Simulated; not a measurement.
Li2SiNH2Cl at 3 levels of theory: results, times and hardware

Li2SiNH2Cl has 7 atoms, and is taken here as neutral and with spin multiplicity 1. A run at the LC-ωPBE/aug-cc-pVDZ level (141 basis functions) needed 22 s, on 1 thread of an Intel Xeon at 2.5 GHz (Skylake/Cascade Lake).

Neighbour distances include: Si–Cl 2.09 Å, Si–N 1.71 Å, Li–Cl 2.40 Å, Li–Si 2.47 Å. Single points, run with an electronic-structure code. Settings: aug-cc-pVDZ (141 functions). Each run used 1 thread of an Intel Xeon at 2.5 GHz (Skylake/Cascade Lake).

Method      Energy (hartree)  Wall time
PBE-D3(BJ)  −820.27445        16 s
LC-ωPBE     −820.40959        22 s
revPBE0-D4  −820.56808        16 s

No ratio to PBE-D3(BJ) is drawn for LC-ωPBE or revPBE0-D4, because of different settings or searches for a lower state. A busy host probably lengthened the run of LC-ωPBE.

The LC-ωPBE run was launched with:
    dft run in.yaml --threads 1 --pin off --max-ram 2610MiB --events-out events.jsonl --progress --plain --runs-dir runs

Each time is the wall time of a single run on a host shared with other jobs, which makes it rough. The times of the program are those of a development build of December 2026. Unless noted, its times include a search for a lower state from other starts. Results belong to these settings; their convergence is not shown here.
